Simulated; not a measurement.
# The cost of calculations on C2H6SiTe

C2H6SiTe has 10 atoms, and is taken here as neutral and with spin multiplicity 1. A run at the CCSD(T)/def2-TZVPP level (238 basis functions) finished in 34 s, on 4 threads of an Intel Xeon 6975P-C (Granite Rapids). Every run below took under a minute.

Neighbour distances include: Si–Te 2.86 Å, C–Te 2.17 Å, Si–C 1.88 Å, Si–H 1.49 Å. Single points, computed with an electronic-structure code. Settings: core potential. Each one ran with 4 threads of an Intel Xeon 6975P-C (Granite Rapids).

| Method | Basis | Energy (hartree) | Correlation energy (hartree) | HOMO–LUMO gap (eV) | Dipole (D) | Wall time | Notes |
| --- | --- | --- | --- | --- | --- | --- | --- |
| LDA | def2-TZVPP (238 functions) | −635.06334 | – | 2.76 | – | 0.75 s |  |
| BLYP-D4 | def2-TZVPP (238 functions) | −637.28541 | – | 2.78 | – | 1.1 s |  |
| B97M-V | def2-TZVPP (238 functions) | −637.29047 | – | 3.24 | – | 3.7 s |  |
| r²SCAN-D4 | def2-TZVPP (238 functions) | −637.40170 | – | 3.21 | 0.69 | 2.0 s | also forces |
| HSE06-D4 | def2-TZVPP (238 functions) | −637.15656 | – | 3.88 | – | 1.7 s |  |
| LC-ωPBE | def2-TZVPP (238 functions) | −637.26242 | – | 9.27 | – | 1.4 s |  |
| PBE0-D4 | def2-TZVPP (238 functions) | −637.17041 | – | 4.64 | – | 1.6 s |  |
| PBE-QIDH | def2-TZVPP (238 functions) | −636.90448 | – | – | – | 3.0 s | 11 frozen orbitals |
| MP2 | def2-QZVPP (446 functions) | −636.33166 | −1.12623 | – | – | 11 s | 11 frozen orbitals |
| RPA@PBE | def2-TZVPP (238 functions) | −636.54768 | −1.40575 | – | – | 3.3 s | 11 frozen orbitals |
| CCSD(T) | def2-TZVPP (238 functions) | −636.16987 | −0.97901 | – | – | 34 s | 11 frozen orbitals |

On like hardware and at like settings, PBE-QIDH/def2-TZVPP took about 2.8 times as long as BLYP-D4/def2-TZVPP, RPA@PBE/def2-TZVPP about 3.1 times and CCSD(T)/def2-TZVPP about 32 times. No ratio to BLYP-D4/def2-TZVPP is drawn for r²SCAN-D4/def2-TZVPP or MP2/def2-QZVPP, since the runs differ in settings.

Neighbour distances at the start include: Si–Te 2.93 Å, C–Te 2.22 Å, Si–C 1.90 Å, Si–H 1.50 to 1.51 Å. Geometry optimisations, computed with an electronic-structure code. Settings: core potential.

| Method | Basis | Energy (hartree) | Dipole (D) | Wall time | Hardware |
| --- | --- | --- | --- | --- | --- |
| r²SCAN-D4 | def2-SVP (102 functions) | −637.19432 | 0.67 | 42 s | 1 thread, Intel Xeon Platinum 8175M (Skylake) |
| PBE0-D4 | def2-TZVP (185 functions) | −637.16857 | 0.67 | 14 s | 4 threads, Intel Xeon 6975P-C (Granite Rapids) |

No cost ratio is given, since the runs differ in hardware and settings.

The CCSD(T)/def2-TZVPP run was launched with `dft run in.yaml --threads 4 --pin off --events-out ev --progress --plain --max-ram 10444MiB`.

Times are wall-clock times, each measured once on a host shared with other jobs, which makes it rough. The program was a development build of December 2026, and later builds may differ in speed. Unless noted, its times include a search for a lower state from other starts. Results belong to these settings; their convergence is not shown here.
